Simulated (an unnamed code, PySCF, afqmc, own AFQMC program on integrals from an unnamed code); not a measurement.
What PBE and CCSDT(Q) cost for GeNH2

GeNH2 has 4 atoms, and is taken here as neutral and with spin multiplicity 2. A run at the CCSDT(Q)/cc-pVTZ level (101 basis functions) needed 14 s in the unnamed code, on one NVIDIA H100 GPU and 2 threads of an AMD EPYC 7R13 (Zen 3).

Neighbour distances: Ge–N 1.82 Å, N–H 1.01 Å. Single points, computed with the unnamed code.

Method          Basis                    Energy (hartree)  Correlation energy (hartree)  Dipole (D)  Wall time  Hardware                                            Notes
BLYP            cc-pVTZ (101 functions)  −2133.04426       –                             –           1.6 s      1 × NVIDIA H100 + 2 threads, AMD EPYC 7R13 (Zen 3)  unrestricted
PBE             cc-pVTZ (101 functions)  −2132.61593       –                             –           1.5 s      1 × NVIDIA H100 + 2 threads, AMD EPYC 7R13 (Zen 3)  unrestricted
r²SCAN          cc-pVTZ (101 functions)  −2132.95383       –                             1.85        2.7 s      1 × NVIDIA H100 + 2 threads, AMD EPYC 7R13 (Zen 3)  unrestricted; also forces
HF              cc-pVTZ (101 functions)  −2131.03240       –                             –           4.3 s      1 thread, AMD EPYC 7R13 (Zen 3)                     unrestricted
B3LYP           cc-pVTZ (101 functions)  −2133.04736       –                             –           1.2 s      1 × NVIDIA H100 + 2 threads, AMD EPYC 7R13 (Zen 3)  unrestricted
PBE0            cc-pVTZ (101 functions)  −2132.66883       –                             1.71        1.5 s      1 × NVIDIA H100 + 2 threads, AMD EPYC 7R13 (Zen 3)  unrestricted; also forces
ωB97M-V         cc-pVTZ (101 functions)  −2132.85964       –                             1.57        2.3 s      1 × NVIDIA H100 + 2 threads, AMD EPYC 7R13 (Zen 3)  unrestricted; also forces
B2PLYP          cc-pVTZ (101 functions)  −2132.54280       –                             –           1.6 s      1 × NVIDIA H100 + 2 threads, AMD EPYC 7R13 (Zen 3)  15 frozen orbitals; unrestricted
MP2             cc-pVDZ (51 functions)   −2131.17429       −0.23995                      –           1.8 s      1 thread, Arm Neoverse V2                           15 frozen orbitals; restricted open-shell
RPA@PBE         cc-pVTZ (101 functions)  −2131.50112       −0.50166                      –           1.8 s      1 × NVIDIA H100 + 2 threads, AMD EPYC 7R13 (Zen 3)  15 frozen orbitals; unrestricted
SC-NEVPT2(3,4)  STO-3G (25 functions)    −2106.67219       –                             –           0.81 s     1 thread, Arm Neoverse V2                           frozen core; restricted open-shell
CCSD(T)         cc-pVTZ (101 functions)  −2131.35718       −0.32476                      –           4.6 s      1 × NVIDIA H100 + 2 threads, AMD EPYC 7R13 (Zen 3)  15 frozen orbitals; unrestricted; also forces
CCSDT(Q)        cc-pVTZ (101 functions)  −2131.35860       −0.32617                      –           14 s       1 × NVIDIA H100 + 2 threads, AMD EPYC 7R13 (Zen 3)  15 frozen orbitals; unrestricted

No ratio to PBE/cc-pVTZ is drawn for the higher levels, because of different hardware or settings or searches for a lower state. CCSDT(Q)/cc-pVTZ lies 1.42 millihartree below CCSD(T)/cc-pVTZ.

Another geometry was used too. Neighbour distances: Ge–N 2.32 Å, N–H 1.02 Å. Single points, run with afqmc (an in-house AFQMC program). Settings: cc-pVDZ (51 functions); unrestricted; 11 correlated electrons; integrals made beforehand.

Method      Energy (hartree)  Hardware                                                Notes
AFQMC/CISD  −2131.15864       1 thread, Intel Xeon at 2.5 GHz (Skylake/Cascade Lake)  phaseless, with the CISD trial state; statistical error 0.72 millihartree
AFQMC/CISD  −2131.15897       1 × NVIDIA H100 + 2 threads, AMD EPYC 7R13 (Zen 3)      phaseless, with the CISD trial state; statistical error 0.20 millihartree

Neighbour distances: Ge–N 1.82 Å, N–H 1.01 Å. Single points, run with PySCF 2.14.0. Settings: def2-SVPD (74 functions); unrestricted. Each one ran with 1 thread of an Intel Xeon 6975P-C (Granite Rapids).

Method   Energy (hartree)  Correlation energy (hartree)  Dipole (D)  Notes
PBE      −2132.25802       –                             1.63
r²SCAN   −2132.59828       –                             1.69
B3LYP    −2132.68677       –                             1.47
B2PLYP   −2132.21124       –                             –           10 frozen orbitals
CCSD(T)  −2131.07603       −0.40724                      –           10 frozen orbitals

No ratio to PBE is drawn for the higher levels, since the runs differ in settings.

The CCSDT(Q)/cc-pVTZ run was launched with:
    dft run in.yaml --threads 2 --pin off --events-out ev --progress --plain --max-ram 16896MiB --backend cuda --devices 0, --max-vram 18GiB

Each time is the wall time of a single run on a host shared with other jobs, which makes it rough. Other jobs may have used the GPU too. The unnamed code was a development build of December 2026, and later builds may differ in speed. Unless noted, its times include a search for a lower state from other starts. Results belong to these settings; their convergence is not shown here.
